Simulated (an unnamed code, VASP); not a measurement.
# How long does HSE06 take for Cu12Br8Cl4?

The system is an interface cell of composition Cu12Br8Cl4. A run at the HSE06 level (24 atoms, 4×3×1 k mesh) finished in 14 s in the unnamed code, on one NVIDIA GB200 GPU and 8 threads of an Arm Neoverse V2.

Cell: 24 atoms, edges of 3.740, 5.290 and 24.244 Å, angles of 90°. Single point with forces, populations and analysis of states, computed with the unnamed code. Settings: plane waves to 420 eV with PAW; a 4×3×1 k mesh; no spin polarisation. HSE06 took 14 s on one NVIDIA GB200 GPU and 8 threads of an Arm Neoverse V2. Result: gap 2.31 eV, largest force 0.055 eV/Å.

The cell is the same as above. Single point with forces and stress, run with VASP 6.6.1. Settings: plane waves to 520 eV with PAW (Br, Cl, Cu); a 6×4×1 k mesh; no spin polarisation; PBEsol with 1 MPI rank on an AMD EPYC (Zen 5). Result: gap 0.52 eV, largest force 0.015 eV/Å.

The HSE06 run was launched with `dft run in.yaml --threads 8 --pin off --max-ram 118750MiB --runs-dir r --events-out ev --progress --plain --backend cuda --devices 0, --max-vram 170GiB`.

Times are wall-clock times, each measured once on a shared host, where other jobs can slow it. Other jobs may have used the GPU too. The unnamed code was a development build of December 2026, and later builds may differ in speed. Gaps lie between the cell's highest filled and lowest empty level on the k mesh. Results belong to these settings; their convergence is not shown here.
